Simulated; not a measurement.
What SVWN5 and r²SCANh cost for Si2N2H7SF

Si2N2H7SF (SMILES N[SiH2]S[SiH](N)F) has 13 atoms, and is taken here as neutral and with spin multiplicity 3, which need not be its ground state. A run at the r²SCANh-D4/ANO-RCC-VTZP level (290 basis functions) took 47 s, on one NVIDIA H100 GPU and 2 threads of an AMD EPYC 7R13 (Zen 3). Every run below took under a minute.

Neighbour distances include: Si–S 2.11 to 2.16 Å, Si–F 1.61 Å, Si–N 1.69 to 1.71 Å, Si–H 1.48 Å. Single points, computed with an electronic-structure code.

Method      Basis                         Energy (hartree)  Wall time  Hardware                                            Notes
SVWN5       6-31++G** (162 functions)     −1185.45408       18 s       2 threads, AMD EPYC 7R13 (Zen 3)                    unrestricted
wPBEh       cc-pVTZ (290 functions)       −1190.28848       13 s       1 × NVIDIA H100 + 2 threads, AMD EPYC 7R13 (Zen 3)  unrestricted
r²SCANh-D4  ANO-RCC-VTZP (290 functions)  −1193.12599       47 s       1 × NVIDIA H100 + 2 threads, AMD EPYC 7R13 (Zen 3)  restricted open-shell

No ratio to SVWN5/6-31++G** is drawn for r²SCANh-D4/ANO-RCC-VTZP, since the runs differ in hardware and settings.

The r²SCANh-D4/ANO-RCC-VTZP run was launched with:
    dft run in.yaml --threads 2 --pin off --events-out ev --progress --plain --max-ram 20480MiB --backend cuda --devices 0, --max-vram 18GiB

Each time is the wall time of a single run on a shared host, where other jobs can slow it. Other jobs may have used the GPU too. The times of the program are those of a development build of December 2026. Unless noted, its times include a search for a lower state from other starts. Results belong to these settings; their convergence is not shown here.
